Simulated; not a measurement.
InBH3O: results and run times by method

InBH3O (SMILES [BH+][O][InH2]) has 6 atoms, and is taken here with a charge of +1 and with spin multiplicity 1. A run at the CCSD(T)/def2-TZVPP level (154 basis functions) took 1.9 min, on 1 thread of an AMD EPYC (Zen 3). Every run below took under five minutes.

Neighbour distances: In–O 2.31 Å, B–O 1.21 Å, In–H 1.68 Å, B–H 1.18 Å. Single points, computed with an electronic-structure code. Settings: core potential. Hardware for each run: 1 thread of an AMD EPYC (Zen 3).

Method   Basis                       Energy (hartree)  Correlation energy (hartree)  HOMO–LUMO gap (eV)  Wall time  Notes
PBE0     def2-TZVPD (160 functions)  −291.70626        –                             7.53                13 s       also forces
CCSD(T)  def2-TZVPP (154 functions)  −290.98602        −0.62440                      –                   1.9 min    6 frozen orbitals

No cost ratio is given, since the runs differ in settings.

Another geometry was used too. Neighbour distances: In–O 2.35 Å, B–O 1.19 Å, In–H 1.70 Å, B–H 1.15 Å. Single point, run with an electronic-structure code. Settings: def2-SVP (69 functions); no search from other starts; core potential. r²SCAN-D4 took 3.9 s on 1 thread of an AMD EPYC (Zen 3). Result: energy −291.71207 hartree.

The CCSD(T)/def2-TZVPP run was launched with:
    dft run input.yaml --threads 1 --pin off --max-ram 2610MiB --events-out events.jsonl --progress --plain --runs-dir runs

Times are wall-clock times, each measured once on a shared host, where other jobs can slow it. The program was a development build of December 2026, and later builds may differ in speed. Unless noted, its times include a search for a lower state from other starts. Results belong to these settings; their convergence is not shown here.
